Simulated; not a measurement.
C4H4BrNOS at 3 levels of theory: results, times and hardware

C4H4BrNOS (SMILES COc1cnc(Br)s1) has 12 atoms, and is taken here as neutral and with spin multiplicity 1. A run at the CCSD(T)/def2-SVP level (154 basis functions) finished in 5.1 min, on 2 threads of an AMD EPYC (Zen 3). Every run below took under ten minutes.

Neighbour distances include: C–Br 1.87 Å, C–S 1.74 Å, C–O 1.33 to 1.41 Å, C–N 1.28 to 1.37 Å. Single points, run with an electronic-structure code. Each run used 2 threads of an AMD EPYC (Zen 3).

Method   Basis                       Energy (hartree)  Correlation energy (hartree)  Wall time  Notes
MP2      def2-TZVPP (332 functions)  −3254.65351       −1.52276                      95 s       20 frozen orbitals
CCSD(T)  def2-SVP (154 functions)    −3253.66208       −1.31644                      5.1 min    20 frozen orbitals

No ratio is drawn from the two times, since the runs differ in settings.

Another geometry was used too. Neighbour distances include: C–Br 1.86 Å, C–S 1.75 to 1.76 Å, C–O 1.33 to 1.41 Å, C–N 1.28 to 1.35 Å. Single point, computed with an electronic-structure code. Settings: def2-SVP (154 functions); no search from other starts. r²SCAN-D4 took 11 s on 2 threads of an AMD EPYC (Zen 3). Result: energy −3256.28735 hartree, HOMO–LUMO gap 4.11 eV.

The CCSD(T)/def2-SVP run was launched with:
    dft run input.yaml --threads 2 --pin off --max-ram 5220MiB --events-out events.jsonl --progress --plain --runs-dir runs

Times are wall-clock times, each measured once on a host shared with other jobs, which makes it rough. The program was a development build of December 2026, and later builds may differ in speed. Unless noted, its times include a search for a lower state from other starts. Results belong to these settings; their convergence is not shown here.
